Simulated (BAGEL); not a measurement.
# The cost of calculations on C2H3OSi

C2H3OSi has 7 atoms, and is taken here with a charge of −1 and with spin multiplicity 1. A run at the B3LYP/6-311+G** level (114 basis functions) finished in 8.7 s in BAGEL, on 1 thread of an Arm Neoverse V1. Every run below took under ten seconds.

Neighbour distances include: Si–O 1.64 Å, Si–C 1.83 Å, C–C 1.21 Å, Si–H 1.48 Å. Single points, run with BAGEL 1.2.2. Settings: 6-311+G** (114 functions); density fitting with qzvpp-jkfit. Each one ran with 1 thread of an Arm Neoverse V1.
- HF: 1.5 s; energy −441.29791 hartree, HOMO–LUMO gap 8.51 eV
- B3LYP: 8.7 s; energy −442.79109 hartree, HOMO–LUMO gap 4.09 eV
- PBE0: 7.8 s; energy −442.45674 hartree, HOMO–LUMO gap 4.53 eV

No ratio to HF is drawn for B3LYP or PBE0, because of a very short run.

The B3LYP run was launched with `BAGEL_NUM_THREADS=1 BAGEL job.json > job.out`.

Times are wall-clock times, each measured once on a host shared with other jobs, which makes it rough. The results hold for the settings shown, and need not be converged.
